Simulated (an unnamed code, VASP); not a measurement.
# What PBE and PBEsol0 cost for CoPdO2

The system is a crystal of composition CoPdO2. A run at the PBEsol0 level (4 atoms, 6×6×6 k mesh) took 2.8 min in the unnamed code, on 2 threads of an Arm Neoverse V1.

Cell: 4 atoms, space group R-3m, edges of 6.183 Å, angles of 26.8°, 10.58 Å³ per atom. Single points with forces and stress, run with the unnamed code.
- PBE (plane waves to 420 eV with PAW; 27×27×27 mesh; no spin polarisation): 1.7 min on 1 thread of an Arm Neoverse V2; no gap, pressure −0.8 GPa, largest force 0.162 eV/Å
- r²SCAN (plane waves to 500 eV with PAW; 12×12×12 mesh; no spin polarisation): 18 s on 2 threads of an Arm Neoverse V1; no gap, pressure −7.0 GPa, largest force 0.276 eV/Å
- PBEsol0 (plane waves to 420 eV with PAW; 6×6×6 mesh; spin-polarised): 2.8 min on 2 threads of an Arm Neoverse V1; no gap, pressure −16.3 GPa, largest force 0.279 eV/Å, net moment 0.06 μB

No ratio to PBE is drawn for r²SCAN or PBEsol0, since the runs differ in hardware and settings.

The starting cell is the same as above. Relaxations of cell and atoms, computed with VASP 6.6.1. Settings: plane waves to 600 eV with PAW (Co, O, Pd).
- PBE (18×18×18 mesh; no spin polarisation): relaxed volume 10.52 Å³/atom, no gap
- r²SCAN (10×10×10 mesh; spin-polarised; also populations): relaxed volume 10.27 Å³/atom, no gap

The PBEsol0 run was launched with `dft run input.yaml --threads 2 --pin off --max-ram 5632MiB --backend cpu --events-out ev --progress --plain --runs-dir out`.

Each time is the wall time of a single run on a shared host, where other jobs can slow it. The unnamed code was a development build of December 2026, and later builds may differ in speed. With spin, its times can include a search for a lower state. Some runs may not have reached the lowest state. The results hold for the settings shown, and need not be converged.
